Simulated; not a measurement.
# What HF and r²SCAN cost for AlSi2NH4

AlSi2NH4 has 8 atoms, and is taken here as neutral and with spin multiplicity 1. A run at the r²SCAN-D4/def2-SVP level (88 basis functions) finished in 1.7 s, on 1 thread of an Intel Xeon 6975P-C (Granite Rapids). Every run below took under ten seconds.

Neighbour distances include: Si–Si 2.27 Å, Al–Si 2.49 Å, Si–N 1.72 Å, Al–N 1.84 Å. Single points, computed with an electronic-structure code. Hardware for each run: 1 thread of an Intel Xeon 6975P-C (Granite Rapids).
- r²SCAN-D4 (def2-SVP, 88 functions; no search from other starts): 1.7 s; energy −878.08546 hartree, HOMO–LUMO gap 0.78 eV
- HF (STO-3G, 36 functions): 0.18 s; energy −866.16861 hartree

No ratio is drawn from the two times, since the runs differ in settings.

The r²SCAN-D4/def2-SVP run was launched with `dft run input.yaml --threads 1 --pin off --max-ram 2610MiB --events-out events.jsonl --progress --plain --runs-dir runs`.

Each time is the wall time of a single run on a host shared with other jobs, which makes it rough. The times of the program are those of a development build of December 2026. Unless noted, its times include a search for a lower state from other starts. The results hold for the settings shown, and need not be converged.
